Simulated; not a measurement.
How long does r²SCAN take for C5H7FNO?

C5H7FNO (SMILES CC[n+]1cocc1F) has 15 atoms, and is taken here with a charge of +1 and with spin multiplicity 1. A run at the r²SCAN-D4/def2-SVP level (147 basis functions) finished in 2.0 s, on 4 threads of an Arm Neoverse V1.

Neighbour distances include: C–F 1.30 Å, C–O 1.30 to 1.34 Å, C–N 1.32 to 1.45 Å, C–C 1.36 to 1.52 Å. Single points, run with an electronic-structure code. Each run used 4 threads of an Arm Neoverse V1.

Method     Basis                     Energy (hartree)  Wall time  Notes
r²SCAN-D4  def2-SVP (147 functions)  −423.73872        2.0 s      no search from other starts
HF         STO-3G (47 functions)     −416.54752        0.20 s

No cost ratio is given, since the runs differ in settings.

The r²SCAN-D4/def2-SVP run was launched with:
    dft run input.yaml --threads 4 --pin off --max-ram 7830MiB --events-out events.jsonl --progress --plain --runs-dir runs

Times are wall-clock times, each measured once on a shared host, where other jobs can slow it. The program was a development build of December 2026, and later builds may differ in speed. Unless noted, its times include a search for a lower state from other starts. Results belong to these settings; their convergence is not shown here.
